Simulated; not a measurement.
# The cost of calculations on TaSi6

TaSi6 has 7 atoms, and is taken here with a charge of +1 and with spin multiplicity 1. A run at the CCSD(T)/def2-SVP level (140 basis functions) needed 24 s, on 4 threads of an Arm Neoverse V2, building on an earlier run. Every run below took under a minute.

Neighbour distances: Ta–Si 2.50 to 3.13 Å, Si–Si 2.33 to 2.43 Å. Single points, run with an electronic-structure code. Settings: no search from other starts; core potential; started from an earlier run. Each run used 4 threads of an Arm Neoverse V2.

| Method | Basis | Energy (hartree) | Correlation energy (hartree) | HOMO–LUMO gap (eV) | Wall time | Notes |
| --- | --- | --- | --- | --- | --- | --- |
| PBE-D4 | def2-TZVP (262 functions) | −1792.92889 | – | 0.44 | 6.5 s | also forces |
| r²SCAN-D4 | def2-TZVP (262 functions) | −1793.59471 | – | 0.63 | 14 s |  |
| LC-ωPBE | def2-TZVP (262 functions) | −1793.02978 | – | 5.73 | 9.0 s |  |
| PBE0-D4 | def2-TZVP (262 functions) | −1792.99722 | – | 1.87 | 15 s |  |
| ωB97M-V | def2-TZVP (262 functions) | −1793.48424 | – | 5.31 | 31 s |  |
| B2PLYP | def2-TZVP (262 functions) | −1792.87381 | – | – | 17 s | 30 frozen orbitals |
| MP2 | def2-TZVP (262 functions) | −1790.70757 | −1.11938 | – | 13 s | 30 frozen orbitals |
| CCSD(T) | def2-SVP (140 functions) | −1789.92082 | −0.96258 | – | 24 s | 30 frozen orbitals |

No ratio to PBE-D4/def2-TZVP is drawn for the higher levels, since the runs differ in settings.

The CCSD(T)/def2-SVP run was launched with `dft run in.yaml --threads 4 --pin off --events-out ev --progress --plain --max-ram 4787MiB`.

Times are wall-clock times, each measured once on a shared host, where other jobs can slow it. The program was a development build of December 2026, and later builds may differ in speed. The results hold for the settings shown, and need not be converged.
